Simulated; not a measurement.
# What r²SCAN and HSE06 cost for FeGa47N48

The system is a supercell of composition FeGa47N48 with a charge of −1 per cell. A run at the HSE06 level (96 atoms, 1×1×1 shifted k mesh) finished in 2.4 min, on one NVIDIA GB300 GPU and 8 threads of an Arm Neoverse V2. Every run below took under five minutes.

Cell: 96 atoms, edges of 9.548, 11.025 and 10.371 Å, angles of 90°, 11.37 Å³ per atom. Single point with forces, populations and analysis of states, run with an electronic-structure code. Settings: plane waves to 420 eV with PAW; a 1×1×1 shifted k mesh; no spin polarisation; symmetry off. HSE06 took 2.4 min on one NVIDIA GB300 GPU and 8 threads of an Arm Neoverse V2. Result: gap 1.61 eV, largest force 1.547 eV/Å.

The forces show that the atoms are well away from equilibrium.

Cell: 96 atoms, edges of 9.548, 11.025 and 10.371 Å, angles of 90°, 11.37 Å³ per atom. Its atoms' positions may differ from those above. Single point with forces, populations and analysis of states, run with an electronic-structure code. Settings: plane waves to 500 eV with PAW; a 1×1×1 shifted k mesh; spin-polarised; symmetry off. r²SCAN took 11 s on one NVIDIA GB300 GPU and 32 threads of an Arm Neoverse V2. Result: gap 0.57 eV, largest force 0.402 eV/Å, net moment 4.00 μB.

The HSE06 run was launched with `dft run in.yaml --threads 8 --pin off --max-ram 118750MiB --runs-dir r --events-out ev --progress --plain --backend cuda --devices 0,`.

Times are wall-clock times, each measured once on a host shared with other jobs, which makes it rough. Other jobs may have used the GPU too. The times of the program are those of a development build of December 2026. With spin, its times can include a search for a lower state. Gaps lie between the cell's highest filled and lowest empty level on the k mesh. The results hold for the settings shown, and need not be converged.
